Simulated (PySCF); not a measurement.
How long does B3LYP take for C3H12GeSi2?

C3H12GeSi2 (SMILES [GeH3][SiH2][SiH2]C1CC1) has 18 atoms, and is taken here as neutral and with spin multiplicity 1. A TDDFT calculation at the B3LYP/def2-SVPD level (242 basis functions) finished in 63 s in PySCF, on 1 thread of an Arm Neoverse V2. Every run below took under five minutes.

Neighbour distances include: Ge–Si 2.38 Å, Si–Si 2.35 Å, Si–C 1.87 Å, C–C 1.49 to 1.51 Å. TDDFT calculation with polarisability, computed with PySCF 2.14.0 (with in-house routines). Settings: def2-SVPD (242 functions); density fitting; continuum solvent, chloroform. B3LYP (6 singlets) took 63 s on 1 thread of an Arm Neoverse V2. Result: lowest singlet excitation 6.42 eV, HOMO–LUMO gap 7.21 eV.

The geometry is the same as above. NMR calculation, computed with PySCF 2.14.0 (with in-house routines). Settings: pcSseg-1 (200 functions); density fitting; continuum solvent, water. PBE0 took 37 s on 1 thread of an Arm Neoverse V2. Result: mean C shielding 185.2 ppm, mean H shielding 28.91 ppm, HOMO–LUMO gap 7.79 eV.

Each time is the wall time of a single run on a shared host, where other jobs can slow it. Results belong to these settings; their convergence is not shown here.
